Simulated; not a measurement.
# What PBE and MP2 cost for As5

As5 has 5 atoms, and is taken here with a charge of −1 and with spin multiplicity 3, which need not be its ground state. A run at the MP2/def2-TZVPD level (270 basis functions) finished in 42 s, on 4 threads of an Arm Neoverse V2, building on an earlier run. Every run below took under a minute.

Neighbour distances: As–As 2.44 to 2.50 Å. Single points, run with an electronic-structure code. Settings: unrestricted; no search from other starts. Each one ran with 4 threads of an Arm Neoverse V2.

| Method | Basis | Energy (hartree) | Correlation energy (hartree) | Wall time | Notes |
| --- | --- | --- | --- | --- | --- |
| PBE-D4 | def2-TZVPD (270 functions) | −11177.89411 | – | 13 s | started from an earlier run |
| revPBE-D4 | def2-TZVPD (270 functions) | −11178.68503 | – | 13 s | started from an earlier run |
| B97M-V | def2-TZVPD (270 functions) | −11177.45231 | – | 49 s | started from an earlier run |
| r²SCAN-D4 | def2-TZVPD (270 functions) | −11179.50185 | – | 31 s | started from an earlier run |
| HF | STO-3G (90 functions) | −11046.43231 | – | 5.5 s |  |
| PBE0-D4 | def2-TZVPD (270 functions) | −11178.19745 | – | 28 s | started from an earlier run |
| MP2 | def2-TZVPD (270 functions) | −11172.41819 | −1.29608 | 42 s | 45 frozen orbitals; started from an earlier run |

No ratio to PBE-D4/def2-TZVPD is drawn for the higher levels, because of a start from an earlier run. The highest filled level lies above zero in at least one run, where the extra charge is then held only by the finite basis.

The MP2/def2-TZVPD run was launched with `dft run in.yaml --threads 4 --pin off --events-out ev --progress --plain --max-ram 4787MiB`.

Each time is the wall time of a single run on a shared host, where other jobs can slow it. The program was a development build of December 2026, and later builds may differ in speed. The results hold for the settings shown, and need not be converged.
